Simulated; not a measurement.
# C2H4BrFO at 12 levels of theory: results, times and hardware

C2H4BrFO (SMILES COC(F)Br) has 9 atoms, and is taken here as neutral and with spin multiplicity 1. A run at the CCSD(T)/def2-TZVPP level (228 basis functions) took 2.5 min, on 4 threads of an AMD EPYC 7B13 (Zen 3). Every run below took under five minutes.

Neighbour distances: C–Br 1.94 Å, C–F 1.36 Å, C–O 1.35 to 1.42 Å, C–H 1.09 to 1.10 Å. Single points, computed with an electronic-structure code. Hardware for each run: 4 threads of an AMD EPYC 7B13 (Zen 3).

| Method | Basis | Energy (hartree) | Correlation energy (hartree) | HOMO–LUMO gap (eV) | Dipole (D) | Wall time | Notes |
| --- | --- | --- | --- | --- | --- | --- | --- |
| BLYP-D4 | def2-TZVPP (228 functions) | −2827.91527 | – | 5.68 | – | 1.6 s |  |
| revPBE-D4 | def2-TZVPP (228 functions) | −2827.65127 | – | 5.80 | – | 1.7 s |  |
| B97M-V | def2-TZVPP (228 functions) | −2827.41170 | – | 6.54 | – | 6.5 s |  |
| r²SCAN-D4 | def2-TZVPP (228 functions) | −2827.79623 | – | 6.35 | 2.88 | 3.4 s | also forces |
| HF | aug-cc-pVTZ (335 functions) | −2824.90940 | – | – | 3.12 | 32 s | also forces |
| HSE06-D4 | def2-TZVPP (228 functions) | −2827.36470 | – | 7.41 | – | 2.5 s |  |
| PBE0-D4 | def2-TZVPP (228 functions) | −2827.37234 | – | 8.20 | – | 2.4 s |  |
| ωB97X-V | def2-TZVPP (228 functions) | −2827.61814 | – | 12.88 | – | 5.5 s |  |
| B2PLYP | def2-TZVPP (228 functions) | −2827.37704 | – | – | – | 4.8 s | 13 frozen orbitals |
| MP2 | def2-QZVPP (437 functions) | −2826.41569 | −1.48457 | – | – | 18 s | 13 frozen orbitals |
| RPA@PBE | def2-TZVPP (228 functions) | −2826.50332 | −1.69813 | – | – | 3.9 s | 13 frozen orbitals |
| CCSD(T) | def2-TZVPP (228 functions) | −2826.03587 | −1.16560 | – | – | 2.5 min | 13 frozen orbitals |

On like hardware and at like settings, B2PLYP/def2-TZVPP took about 3.0 times as long as BLYP-D4/def2-TZVPP, RPA@PBE/def2-TZVPP about 2.4 times and CCSD(T)/def2-TZVPP about 91 times. No ratio to BLYP-D4/def2-TZVPP is drawn for r²SCAN-D4/def2-TZVPP or MP2/def2-QZVPP, since the runs differ in settings.

The CCSD(T)/def2-TZVPP run was launched with `dft run in.yaml --threads 4 --pin off --events-out ev --progress --plain --max-ram 10444MiB`.

Each time is the wall time of a single run on a shared host, where other jobs can slow it. The program was a development build of December 2026, and later builds may differ in speed. Unless noted, its times include a search for a lower state from other starts. The results hold for the settings shown, and need not be converged.
